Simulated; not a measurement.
# How long does RPA@PBE take for Rb3Cl3?

Rb3Cl3 has 6 atoms, and is taken here with a charge of −1 and with spin multiplicity 2. A run at the RPA@PBE/def2-TZVPD level (237 basis functions) needed 19 s, on 4 threads of an Arm Neoverse V1, building on an earlier run.

Neighbour distances: Rb–Rb 4.31 to 4.78 Å, Rb–Cl 3.10 to 3.21 Å. Single points, computed with an electronic-structure code. Settings: unrestricted; no search from other starts. Hardware for each run: 4 threads of an Arm Neoverse V1.

| Method | Basis | Energy (hartree) | Correlation energy (hartree) | Wall time | Notes |
| --- | --- | --- | --- | --- | --- |
| PBE-D4 | def2-TZVPD (237 functions) | −1452.72260 | – | 12 s | core potential; started from an earlier run; also forces |
| r²SCAN-D4 | def2-TZVPD (237 functions) | −1453.24845 | – | 23 s | core potential; started from an earlier run |
| HF | STO-3G (93 functions) | −10086.92068 | – | 1.9 s |  |
| CAM-B3LYP-D4 | def2-TZVPD (237 functions) | −1453.27697 | – | 19 s | core potential; started from an earlier run |
| LC-ωPBE | def2-TZVPD (237 functions) | −1453.00090 | – | 28 s | core potential; started from an earlier run |
| PBE0-D4 | def2-TZVPD (237 functions) | −1452.83594 | – | 18 s | core potential; started from an earlier run |
| MP2 | def2-TZVPD (237 functions) | −1451.11901 | −0.81218 | 8.5 s | 15 frozen orbitals; core potential; started from an earlier run |
| RPA@PBE | def2-TZVPD (237 functions) | −1451.59415 | −1.33273 | 19 s | 15 frozen orbitals; core potential; started from an earlier run |

No ratio to PBE-D4/def2-TZVPD is drawn for the higher levels, since the runs differ in settings. The highest filled level lies above zero in at least one run, where the extra charge is then held only by the finite basis.

The RPA@PBE/def2-TZVPD run was launched with `dft run in.yaml --threads 4 --pin off --events-out ev --progress --plain --max-ram 4787MiB`.

Each time is the wall time of a single run on a shared host, where other jobs can slow it. The times of the program are those of a development build of December 2026. The results hold for the settings shown, and need not be converged.
